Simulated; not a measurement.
# Ag4O3 at 7 levels of theory: results, times and hardware

Ag4O3 has 7 atoms, and is taken here with a charge of −1 and with spin multiplicity 2. A run at the RPA@PBE/def2-TZVPD level (280 basis functions) finished in 42 s, on 4 threads of an Arm Neoverse V1, building on an earlier run. Every run below took under five minutes.

Neighbour distances: Ag–Ag 2.69 to 3.15 Å, Ag–O 1.99 to 2.12 Å. Single points, run with an electronic-structure code. Settings: unrestricted; no search from other starts. Each one ran with 4 threads of an Arm Neoverse V1.

| Method | Basis | Energy (hartree) | Correlation energy (hartree) | Wall time | Notes |
| --- | --- | --- | --- | --- | --- |
| PBE-D4 | def2-TZVPD (280 functions) | −813.62155 | – | 18 s | core potential; started from an earlier run; also forces |
| r²SCAN-D4 | def2-TZVPD (280 functions) | −813.86761 | – | 86 s | core potential; started from an earlier run |
| HF | STO-3G (123 functions) | −20807.91483 | – | 73 s |  |
| B3LYP-D4 | def2-TZVPD (280 functions) | −813.96057 | – | 1.9 min | core potential; started from an earlier run |
| PBE0-D4 | def2-TZVPD (280 functions) | −813.46100 | – | 2.0 min | core potential; started from an earlier run |
| MP2 | def2-TZVPD (280 functions) | −811.69147 | −2.63128 | 42 s | 3 frozen orbitals; core potential; started from an earlier run |
| RPA@PBE | def2-TZVPD (280 functions) | −812.58987 | −3.85946 | 42 s | 3 frozen orbitals; core potential; started from an earlier run |

No ratio to PBE-D4/def2-TZVPD is drawn for the higher levels, since the runs differ in settings. The highest filled level lies above zero in at least one run, where the extra charge is then held only by the finite basis. ⟨S²⟩ of the unrestricted determinant reaches 3.95, against 0.75 for a pure spin state.

The RPA@PBE/def2-TZVPD run was launched with `dft run in.yaml --threads 4 --pin off --events-out ev --progress --plain --max-ram 4787MiB`.

Times are wall-clock times, each measured once on a host shared with other jobs, which makes it rough. The program was a development build of December 2026, and later builds may differ in speed. Results belong to these settings; their convergence is not shown here.
